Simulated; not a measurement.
Si2H2OBr2 at 2 levels of theory: results, times and hardware

Si2H2OBr2 (SMILES Br[Si]O[SiH2]Br) has 7 atoms, and is taken here as neutral and with spin multiplicity 3, which need not be its ground state. A run at the PBE0/def2-TZVPD level (258 basis functions) took 35 s, on 2 threads of an Intel Xeon Platinum 8259CL (Cascade Lake). Every run below took under a minute.

Neighbour distances: Si–Br 2.24 to 2.32 Å, Si–O 1.65 to 1.66 Å, Si–H 1.48 Å. Single point, computed with an electronic-structure code. Settings: def2-TZVPD (258 functions); unrestricted. PBE0 took 35 s on 2 threads of an Intel Xeon Platinum 8259CL (Cascade Lake). Result: energy −5802.92346 hartree.

Another geometry was used too. Neighbour distances: Si–Br 2.21 to 2.26 Å, Si–O 1.62 Å, Si–H 1.45 Å. Single point, run with an electronic-structure code. Settings: def2-SVP (124 functions); unrestricted; no search from other starts. r²SCAN-D4 took 6.3 s on 2 threads of an Intel Xeon Platinum 8259CL (Cascade Lake). Result: energy −5802.80979 hartree.

The PBE0/def2-TZVPD run was launched with:
    dft run input.yaml --threads 2 --pin off --max-ram 4350MiB --events-out events.jsonl --progress --plain --runs-dir runs

Each time is the wall time of a single run on a shared host, where other jobs can slow it. The times of the program are those of a development build of December 2026. Unless noted, its times include a search for a lower state from other starts. Results belong to these settings; their convergence is not shown here.
